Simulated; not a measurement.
# The cost of calculations on C7H7OS

C7H7OS (SMILES CC(=S)c1cccc[o+]1) has 16 atoms, and is taken here with a charge of +1 and with spin multiplicity 1. A run at the CCSD(T)/def2-SVP level (165 basis functions) took 79 s, on 4 threads of an Arm Neoverse V1. Every run below took under five minutes.

Neighbour distances: C–S 1.64 Å, C–O 1.33 to 1.34 Å, C–C 1.37 to 1.49 Å, C–H 1.09 to 1.10 Å. Single points, computed with an electronic-structure code. Each run used 4 threads of an Arm Neoverse V1.
- MP2 (def2-TZVPP, 388 functions; 13 frozen orbitals): 26 s; energy −742.89275 hartree, correlation energy −1.49139 hartree
- CCSD(T) (def2-SVP, 165 functions; 13 frozen orbitals): 79 s; energy −742.20571 hartree, correlation energy −1.32717 hartree

No cost ratio is given, since the runs differ in settings.

Another geometry was used too. Neighbour distances: C–S 1.64 Å, C–O 1.31 to 1.33 Å, C–C 1.37 to 1.48 Å, C–H 1.08 to 1.09 Å. Single point, run with an electronic-structure code. Settings: def2-SVP (165 functions); no search from other starts. r²SCAN-D4 took 3.3 s on 4 threads of an Arm Neoverse V1. Result: energy −743.47602 hartree.

The CCSD(T)/def2-SVP run was launched with `dft run input.yaml --threads 4 --pin off --max-ram 7830MiB --events-out events.jsonl --progress --plain --runs-dir runs`.

Each time is the wall time of a single run on a shared host, where other jobs can slow it. The times of the program are those of a development build of December 2026. Unless noted, its times include a search for a lower state from other starts. Results belong to these settings; their convergence is not shown here.
